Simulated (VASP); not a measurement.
# How long does G₀W₀@PBEsol take for HBr?

The system is a periodic cell of composition HBr. A run at the G₀W₀@PBEsol level (2 atoms, 4×3×3 k mesh) finished in 2.7 min in VASP, with 1 MPI rank on an Intel Xeon.

Cell: 2 atoms, edges of 3.354, 4.373 and 4.573 Å, angles of 81.9°, 68.5° and 67.5°, 28.81 Å³ per atom. Single points, computed with VASP 6.6.1. Settings: no spin polarisation.

| Method | Basis | k mesh | Gap (eV) | Pressure (GPa) | Largest force (eV/Å) | Wall time | Hardware | Notes |
| --- | --- | --- | --- | --- | --- | --- | --- | --- |
| LDA | PAW (Br, H), 500 eV | 3×3×3 | 1.62 | 0.1 | 1.431 | 3.7 s | 1 MPI rank, Intel Xeon | also forces and stress |
| r²SCAN | PAW (Br, H), 550 eV | 1×1×1 | – | 16.5 | 8.711 | 23 s | 1 MPI rank, Intel Xeon Platinum 8481C (Sapphire Rapids) | also forces and stress |
| B3LYP | PAW (Br, H), 400 eV | 4×3×3 | 3.11 | 0.6 | 1.555 | 3.0 min | 1 MPI rank, AMD EPYC (Zen 3) | also forces, stress and fields on a grid |
| PBE0 | PAW (Br, H), 400 eV | 4×3×3 | 3.57 | 0.0 | 1.441 | 2.4 min | 1 MPI rank, Intel Xeon Platinum 8481C (Sapphire Rapids) | also forces and stress |
| G₀W₀@PBEsol | PAW (Br_GW, H_GW), 500 eV | 4×3×3 | 3.42 | – | – | 2.7 min | 1 MPI rank, Intel Xeon | 64 bands; screening to 80 eV; PRECFOCK = Fast |

No ratio to LDA is drawn for the higher levels, since the runs differ in hardware or settings. The 3.42 eV of G₀W₀@PBEsol is a quasiparticle gap; its starting point has 1.61 eV. The forces show that the atoms are well away from equilibrium. The times of r²SCAN, B3LYP and PBE0 include a first step with PBE, which took 5.1 s, 11 s and 9.6 s. Of the 2.7 min for G₀W₀@PBEsol, the GW step itself took 56 s.

Cell: 2 atoms, edges of 3.354, 4.373 and 4.573 Å, angles of 81.9°, 68.5° and 67.5°, 28.81 Å³ per atom. Its atoms' positions may differ from those above. Single points, run with VASP 6.6.1. Settings: a 4×3×3 k mesh; no spin polarisation.

| Method | Basis | Gap (eV) | Pressure (GPa) | Largest force (eV/Å) | Correlation energy (eV/atom) | Wall time | Hardware | Notes |
| --- | --- | --- | --- | --- | --- | --- | --- | --- |
| PBE | PAW (Br_GW, H_GW), 450 eV | 1.55 | 0.6 | 1.236 | – | 8.9 s | 1 MPI rank, Intel Xeon Platinum 8488C (Sapphire Rapids) | also forces and stress |
| RPA@PBE | PAW (Br_GW, H_GW), 400 eV | – | – | – | −5.980 | 85 min | 1 MPI rank, AMD EPYC 7R43 (Zen 3) | response to 250 eV, extrapolated; PRECFOCK = Fast |

No ratio is drawn from the two times, since the runs differ in hardware and settings. The forces show that the atoms are well away from equilibrium. Of the 85 min for RPA@PBE, the RPA step itself took 81 min.

Each step of the G₀W₀@PBEsol run was launched with `mpirun -np 1 vasp_std > vasp.out`.

Times are wall-clock times, each measured once on a host shared with other jobs, which makes it rough. Gaps are read on the k mesh, which can miss the band edges. The 1×1×1 and 3×3×3 meshes are coarse, and a denser one would cost more. Results belong to these settings; their convergence is not shown here.
